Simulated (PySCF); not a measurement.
# The cost of calculations on C7H10O

C7H10O (SMILES O=CC12CCC(C1)C2) has 18 atoms, and is taken here as neutral and with spin multiplicity 1. An NMR calculation at the PBE0/pcSseg-1 level (186 basis functions) finished in 23 s in PySCF, on 1 thread of an Arm Neoverse V2.

Neighbour distances: C–O 1.20 Å, C–C 1.48 to 1.55 Å, C–H 1.09 to 1.11 Å. NMR calculations with field gradients, computed with PySCF 2.14.0 (with in-house routines). Settings: density fitting. Each one ran with 1 thread of an Arm Neoverse V2.

| Method | Basis | Mean C shielding (ppm) | Mean H shielding (ppm) | HOMO–LUMO gap (eV) | Wall time | Notes |
| --- | --- | --- | --- | --- | --- | --- |
| HCTH407 | STO-3G (50 functions) | 179.8 | 30.51 | 3.64 | 8.2 s | also a triplet excitation |
| BHandHLYP | pcSseg-1 (186 functions) | 123.7 | 29.42 | 9.35 | 22 s |  |
| PBE0 | pcSseg-1 (186 functions) | 123.0 | 29.15 | 6.53 | 23 s |  |

No ratio to HCTH407/STO-3G is drawn for BHandHLYP/pcSseg-1 or PBE0/pcSseg-1, since the runs differ in settings.

Each time is the wall time of a single run on a host shared with other jobs, which makes it rough. Results belong to these settings; their convergence is not shown here.
